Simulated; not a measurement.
# How long does CCSD(T) take for C5H7BOS?

C5H7BOS (SMILES Bc1cscc1OC) has 15 atoms, and is taken here as neutral and with spin multiplicity 1. A run at the CCSD(T)/def2-SVP level (151 basis functions) took 85 s, on 2 threads of an Arm Neoverse V1. Every run below took under five minutes.

Neighbour distances include: C–S 1.71 to 1.73 Å, C–O 1.34 to 1.41 Å, C–C 1.38 to 1.45 Å, B–C 1.53 Å. Single points, computed with an electronic-structure code. Each run used 2 threads of an Arm Neoverse V1.

| Method | Basis | Energy (hartree) | Correlation energy (hartree) | Wall time | Notes |
| --- | --- | --- | --- | --- | --- |
| MP2 | def2-TZVPP (357 functions) | −691.88273 | −1.31106 | 31 s | 12 frozen orbitals |
| CCSD(T) | def2-SVP (151 functions) | −691.26042 | −1.16031 | 85 s | 12 frozen orbitals |

No ratio is drawn from the two times, since the runs differ in settings.

Another geometry was used too. Neighbour distances include: C–S 1.71 to 1.73 Å, C–O 1.35 to 1.41 Å, C–C 1.36 to 1.45 Å, B–C 1.53 Å. Single point, run with an electronic-structure code. Settings: def2-SVP (151 functions); no search from other starts. r²SCAN-D4 took 4.5 s on 2 threads of an Arm Neoverse V1. Result: energy −692.43041 hartree, HOMO–LUMO gap 3.28 eV.

The CCSD(T)/def2-SVP run was launched with `dft run input.yaml --threads 2 --pin off --max-ram 5220MiB --events-out events.jsonl --progress --plain --runs-dir runs`.

Each time is the wall time of a single run on a host shared with other jobs, which makes it rough. The program was a development build of December 2026, and later builds may differ in speed. Unless noted, its times include a search for a lower state from other starts. Results belong to these settings; their convergence is not shown here.
